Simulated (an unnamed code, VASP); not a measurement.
# How long does HSE06 take for B17N15?

The system is a supercell of composition B17N15. A run at the HSE06 level (32 atoms, 1×1×1 shifted k mesh) needed 14 s in the unnamed code, on 8 threads of an Intel Xeon Platinum 8559C (Emerald Rapids), building on an earlier run.

Cell: 32 atoms, edges of 6.277 Å, angles of 109.5°, 5.95 Å³ per atom. Single points with forces, computed with the unnamed code. Settings: a 1×1×1 shifted k mesh; spin-polarised; total moment held. Each run used 8 threads of an Intel Xeon Platinum 8559C (Emerald Rapids).

| Method | Basis | Gap (eV) | Largest force (eV/Å) | Net moment (μB) | Wall time | Notes |
| --- | --- | --- | --- | --- | --- | --- |
| LDA | PAW (an earlier set), 420 eV | 0.59 | 0.150 | 2.00 | 1.9 s |  |
| PBE | PAW (an earlier set), 550 eV | 0.79 | 0.008 | 2.00 | 2.1 s |  |
| r²SCAN | PAW (an earlier set), 500 eV | 1.22 | 0.158 | 2.00 | 4.3 s |  |
| HSE06 | PAW (an earlier set), 420 eV | 2.06 | 0.404 | 2.00 | 14 s | started from an earlier run; also populations, field gradients and analysis of states |

No ratio to PBE is drawn for r²SCAN or HSE06, since the runs differ in settings. From LDA to HSE06 the gap goes from 0.59 to 2.06 eV. At one k point in this cell, the results of HSE06 may be off.

The cell is the same as above. Single points with forces, stress and populations, computed with VASP 6.6.1. Settings: a 1×1×1 shifted k mesh; spin-polarised; total moment held.

| Method | Basis | Pressure (GPa) | Largest force (eV/Å) | Net moment (μB) | Hardware | Notes |
| --- | --- | --- | --- | --- | --- | --- |
| PBE | PAW (B, N), 520 eV | 9.3 | 0.013 | 2.00 | 1 MPI rank, Intel Xeon | symmetry off; also fields on a grid |
| r²SCAN | PAW (B, N), 580 eV | 6.0 | 0.200 | 2.00 | 1 MPI rank, Intel Xeon Platinum 8259CL (Cascade Lake) |  |
| HSE06 | PAW (B, N), 520 eV | 0.5 | 0.404 | 2.00 | 1 MPI rank, Intel Xeon 6975P-C (Granite Rapids) | PRECFOCK = Fast; also field gradients |

The HSE06 (unnamed code) run was launched with `dft run input.yaml --threads 8 --pin off --max-ram 18841MiB --backend cpu --events-out ev --progress --plain --runs-dir out`.

Each time is the wall time of a single run on a host shared with other jobs, which makes it rough. The times of the unnamed code are those of a development build of December 2026. With spin, its times can include a search for a lower state. Gaps lie between the cell's highest filled and lowest empty level on the k mesh. The 1×1×1 mesh is coarse, and a denser one would cost more. Results belong to these settings; their convergence is not shown here.
